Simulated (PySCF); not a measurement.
Timings for C3H2BF2N: B97-D, PBE0 and more

C3H2BF2N (SMILES [H]N=CC#CB(F)F) has 9 atoms, and is taken here as neutral and with spin multiplicity 1. An NMR calculation at the PBE0/pcSseg-2 level (280 basis functions) needed 24 s in PySCF, on 1 thread of an Arm Neoverse V2. Every run below took under a minute.

Neighbour distances include: B–F 1.31 Å, C–N 1.27 Å, C–C 1.22 to 1.43 Å, B–C 1.52 Å. NMR calculations, run with PySCF 2.14.0 (with in-house routines). Settings: pcSseg-2 (280 functions); density fitting. Each one ran with 1 thread of an Arm Neoverse V2.

Method     Mean C shielding (ppm)  Mean H shielding (ppm)  HOMO–LUMO gap (eV)  Wall time
B97-D      63.6                    21.89                   4.07                34 s
KT3        71.6                    22.06                   4.24                37 s
BHandHLYP  64.0                    21.96                   8.63                30 s
CAM-B3LYP  60.7                    21.82                   8.98                35 s
PBE0       63.1                    21.59                   6.50                24 s

With matching settings and hardware, PBE0 took about 0.70 times as long as B97-D. A ratio under one can come from fewer iterations or a quieter host.

Each time is the wall time of a single run on a host shared with other jobs, which makes it rough. Results belong to these settings; their convergence is not shown here.
